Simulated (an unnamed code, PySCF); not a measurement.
# Timings for C3H2N: CCSD(T) and more

C3H2N (SMILES C=C=C=[N-]) has 6 atoms, and is taken here with a charge of −1 and with spin multiplicity 1. A run at the CCSD(T)/def2-SVPD level (96 basis functions) needed 17 s in the unnamed code, on 1 thread of an Intel Xeon at 2.5 GHz (Skylake/Cascade Lake).

Neighbour distances: C–N 1.18 Å, C–C 1.35 to 1.40 Å, C–H 1.10 to 1.11 Å. Single points, computed with the unnamed code. Each one ran with 1 thread of an Intel Xeon at 2.5 GHz (Skylake/Cascade Lake).
- PBE0 (def2-TZVPD, 166 functions; also forces): 8.1 s; energy −170.07903 hartree, HOMO–LUMO gap 4.59 eV
- MP2 (def2-TZVPPD, 182 functions; 4 frozen orbitals): 11 s; energy −169.88196 hartree, correlation energy −0.66947 hartree
- CCSD(T) (def2-SVPD, 96 functions; 4 frozen orbitals): 17 s; energy −169.64186 hartree, correlation energy −0.62063 hartree

No ratio to PBE0/def2-TZVPD is drawn for MP2/def2-TZVPPD or CCSD(T)/def2-SVPD, since the runs differ in settings.

Neighbour distances: C–N 1.18 Å, C–C 1.35 to 1.40 Å, C–H 1.10 to 1.11 Å. Single points, run with PySCF 2.14.0 (with in-house routines). Settings: density fitting. Each one ran with 1 thread of an Arm Neoverse N1.
- BLYP-D3(BJ) (aug-cc-pVDZ, 110 functions; continuum solvent, acetonitrile): energy −170.29728 hartree, HOMO–LUMO gap 2.74 eV
- ωB97X-D3(BJ) (ma-def2-TZVP, 152 functions; continuum solvent, N,N-dimethylformamide): energy −170.44388 hartree, HOMO–LUMO gap 8.87 eV

Another geometry was used too. Neighbour distances: C–N 1.18 Å, C–C 1.32 to 1.35 Å, C–H 1.10 to 1.11 Å. Single point, run with the unnamed code. Settings: def2-SVPD (96 functions); no search from other starts. r²SCAN-D4 took 3.0 s on 1 thread of an Intel Xeon at 2.5 GHz (Skylake/Cascade Lake). Result: energy −169.99488 hartree.

The CCSD(T)/def2-SVPD run was launched with `dft run input.yaml --threads 1 --pin off --max-ram 2610MiB --events-out events.jsonl --progress --plain --runs-dir runs`.

Times are wall-clock times, each measured once on a shared host, where other jobs can slow it. The times of the unnamed code are those of a development build of December 2026. Unless noted, its times include a search for a lower state from other starts. The results hold for the settings shown, and need not be converged.
